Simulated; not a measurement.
# What r²SCAN and CCSD(T) cost for C4H9LiO

C4H9LiO (SMILES [Li][O]C(C)CC) has 15 atoms, and is taken here as neutral and with spin multiplicity 1. A run at the CCSD(T)/def2-SVP level (124 basis functions) needed 25 s, on 2 threads of an Intel Xeon at 2.7 GHz. Every run below took under a minute.

Neighbour distances: C–O 1.36 Å, C–C 1.52 to 1.54 Å, Li–O 1.58 Å, C–H 1.10 to 1.12 Å. Single points, run with an electronic-structure code. Hardware for each run: 2 threads of an Intel Xeon at 2.7 GHz.

| Method | Basis | Energy (hartree) | Correlation energy (hartree) | HOMO–LUMO gap (eV) | Dipole (D) | Wall time | Notes |
| --- | --- | --- | --- | --- | --- | --- | --- |
| PBE0 | def2-SVPD (187 functions) | −240.17020 | – | 4.82 | 5.43 | 6.3 s | also forces |
| MP2 | def2-TZVPP (300 functions) | −240.13238 | −0.99128 | – | – | 14 s | 5 frozen orbitals |
| CCSD(T) | def2-SVP (124 functions) | −239.73714 | −0.85947 | – | – | 25 s | 5 frozen orbitals |

No ratio to PBE0/def2-SVPD is drawn for MP2/def2-TZVPP or CCSD(T)/def2-SVP, since the runs differ in settings.

Another geometry was used too. Neighbour distances: C–O 1.38 Å, C–C 1.52 to 1.54 Å, Li–O 1.54 Å, C–H 1.09 to 1.11 Å. Single point, run with an electronic-structure code. Settings: def2-SVP (124 functions); no search from other starts. r²SCAN-D4 took 2.5 s on 2 threads of an Intel Xeon at 2.7 GHz. Result: energy −240.30056 hartree.

The CCSD(T)/def2-SVP run was launched with `dft run input.yaml --threads 2 --pin off --max-ram 4350MiB --events-out events.jsonl --progress --plain --runs-dir runs`.

Times are wall-clock times, each measured once on a host shared with other jobs, which makes it rough. The program was a development build of December 2026, and later builds may differ in speed. Unless noted, its times include a search for a lower state from other starts. The results hold for the settings shown, and need not be converged.
